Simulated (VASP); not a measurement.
# What PBE and HSE06 cost for CdSiAs2

The system is a crystal of composition CdSiAs2. A run at the HSE06 level (4 atoms, 8×8×1 k mesh) needed 15 min in VASP, with 1 MPI rank on an Intel Xeon Platinum 8559C (Emerald Rapids).

Cell: 4 atoms, space group P-4m2, edges of 3.961, 3.961 and 6.133 Å, angles of 90°, 24.05 Å³ per atom. Single points with forces, stress and fields on a grid, computed with VASP 6.6.1.

| Method | Basis | k mesh | Gap (eV) | Pressure (GPa) | Largest force (eV/Å) | Wall time | Hardware | Notes |
| --- | --- | --- | --- | --- | --- | --- | --- | --- |
| PBE+SOC | PAW (As, Cd, Si), 500 eV | 6×6×4 | – | 2.4 | 0.071 | 3.7 min | 1 MPI rank, AMD EPYC 7R13 (Zen 3) | noncollinear spin; also populations |
| HSE06 | PAW (As, Cd, Si), 400 eV | 8×8×1 | 0.21 | −0.6 | 0.007 | 15 min | 1 MPI rank, Intel Xeon Platinum 8559C (Emerald Rapids) | no spin polarisation |
| PBE0 | PAW (As, Cd, Si), 400 eV | 4×4×4 | 0.92 | −0.5 | 0.112 | 34 min | 1 MPI rank, AMD EPYC 7R13 (Zen 3) | no spin polarisation |

No ratio to PBE+SOC is drawn for HSE06 or PBE0, since the runs differ in hardware or settings. The times of HSE06 and PBE0 include a first step with PBE, which took 9.4 s and 23 s. A busy host probably lengthened the run of PBE0.

The starting cell is the same as above. Relaxation of cell and atoms, run with VASP 6.6.1. Settings: plane waves to 500 eV with PAW (As, Cd, Si); a 4×4×4 k mesh; no spin polarisation. HSE06 took 55 min with 4 MPI ranks on an Intel Xeon Platinum 8559C (Emerald Rapids). Result: relaxed volume 24.07 Å³/atom, gap 0.25 eV.

The time of HSE06 includes a first relaxation with PBE, which took 49 s.

Each step of the HSE06 (single point) run was launched with `mpirun -np 1 vasp_std > vasp.out`.

Times are wall-clock times, each measured once on a shared host, where other jobs can slow it. Gaps are read on the k mesh, which can miss the band edges. The 8×8×1 mesh is coarse, and a denser one would cost more. Results belong to these settings; their convergence is not shown here.
